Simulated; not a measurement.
# C6H14N4O2W at 3 levels of theory: results, times and hardware

C6H14N4O2W has 27 atoms, and is taken here as neutral and with spin multiplicity 3, which need not be its ground state. A run at the PBE0-D4/def2-TZVP level (496 basis functions) needed 12 s, on one NVIDIA H100 GPU and 2 threads of an AMD EPYC 7R13 (Zen 3). Every run below took under a minute.

Neighbour distances include: W–O 1.74 Å, W–N 2.09 to 2.38 Å, W–C 2.67 Å, C–N 1.31 to 1.44 Å. Single points, run with an electronic-structure code. Settings: def2-TZVP (496 functions); unrestricted; no search from other starts; density fitting; core potential. Each one ran with one NVIDIA H100 GPU and 2 threads of an AMD EPYC 7R13 (Zen 3).

| Method | Energy (hartree) | Wall time | Notes |
| --- | --- | --- | --- |
| PBE-D4 | −673.27598 | 16 s | started from an earlier run |
| r²SCAN-D4 | −673.63088 | 14 s | started from an earlier run |
| PBE0-D4 | −673.20886 | 12 s |  |

No ratio to PBE-D4 is drawn for r²SCAN-D4 or PBE0-D4, because of different settings or a start from an earlier run.

The PBE0-D4 run was launched with `dft run in.yaml --threads 2 --pin off --events-out ev --progress --plain --max-ram 32768MiB --backend cuda --devices 0, --max-vram 18GiB`.

Times are wall-clock times, each measured once on a host shared with other jobs, which makes it rough. Other jobs may have used the GPU too. The program was a development build of December 2026, and later builds may differ in speed. Results belong to these settings; their convergence is not shown here.
